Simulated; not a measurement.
# What PBE and r²SCAN cost for Cu2Al

The system is a crystal of composition Cu2Al. A run at the r²SCAN level (3 atoms, 12×12×18 k mesh) finished in 71 s, on 1 thread of an Arm Neoverse V2.

Cell: 3 atoms, space group P6/mmm, edges of 4.169, 4.169 and 2.593 Å, angles of 90°, 90° and 120°, 13.01 Å³ per atom. Single points with forces and stress, run with an electronic-structure code. Settings: no spin polarisation. Hardware for each run: 1 thread of an Arm Neoverse V2.
- PBE (plane waves to 420 eV with PAW; 6×6×6 mesh): 1.7 s; no gap, pressure 0.0 GPa
- r²SCAN (plane waves to 500 eV with PAW; 12×12×18 mesh; also bands on a path, DOS, Bader charges, populations and fields on a grid): 71 s; no gap, pressure −4.7 GPa

No cost ratio is given, since the runs differ in settings.

The r²SCAN run was launched with `dft run input.yaml --threads 1 --pin off --max-ram 3072MiB --backend cpu --events-out ev --progress --plain --runs-dir out`.

Each time is the wall time of a single run on a shared host, where other jobs can slow it. The times of the program are those of a development build of December 2026. Results belong to these settings; their convergence is not shown here.
